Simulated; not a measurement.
# Timings for C4Ge2: PBE, CCSD(T) and more

C4Ge2 has 6 atoms, and is taken here as neutral and with spin multiplicity 1. A run at the CCSD(T)/def2-TZVPP level (220 basis functions) finished in 3.2 min, on 4 threads of an Arm Neoverse V2, building on an earlier run. Every run below took under five minutes.

Neighbour distances: Ge–C 1.95 to 2.19 Å, C–C 1.43 to 1.77 Å. Single points, computed with an electronic-structure code. Settings: no search from other starts; started from an earlier run. Each run used 4 threads of an Arm Neoverse V2.

| Method | Basis | Energy (hartree) | Correlation energy (hartree) | HOMO–LUMO gap (eV) | Dipole (D) | Wall time | Notes |
| --- | --- | --- | --- | --- | --- | --- | --- |
| PBE-D4 | def2-TZVP (220 functions) | −4305.44690 | – | 3.42 | 1.45 | 3.2 s | also forces |
| r²SCAN-D4 | def2-TZVP (220 functions) | −4306.13726 | – | 3.72 | – | 7.0 s |  |
| B3LYP-D4 | def2-TZVP (220 functions) | −4306.32284 | – | 4.81 | – | 4.5 s |  |
| PBE0-D4 | def2-TZVP (220 functions) | −4305.53971 | – | 5.19 | – | 4.7 s |  |
| r²SCAN0-D4 | def2-TZVP (220 functions) | −4306.06983 | – | 5.37 | – | 8.5 s |  |
| CCSD(T) | def2-TZVPP (220 functions) | −4303.10370 | −1.13688 | – | – | 3.2 min | 22 frozen orbitals |

No ratio to PBE-D4/def2-TZVP is drawn for the higher levels, since the runs differ in settings.

The CCSD(T)/def2-TZVPP run was launched with `dft run in.yaml --threads 4 --pin off --events-out ev --progress --plain --max-ram 4787MiB`.

Times are wall-clock times, each measured once on a shared host, where other jobs can slow it. The times of the program are those of a development build of December 2026. The results hold for the settings shown, and need not be converged.
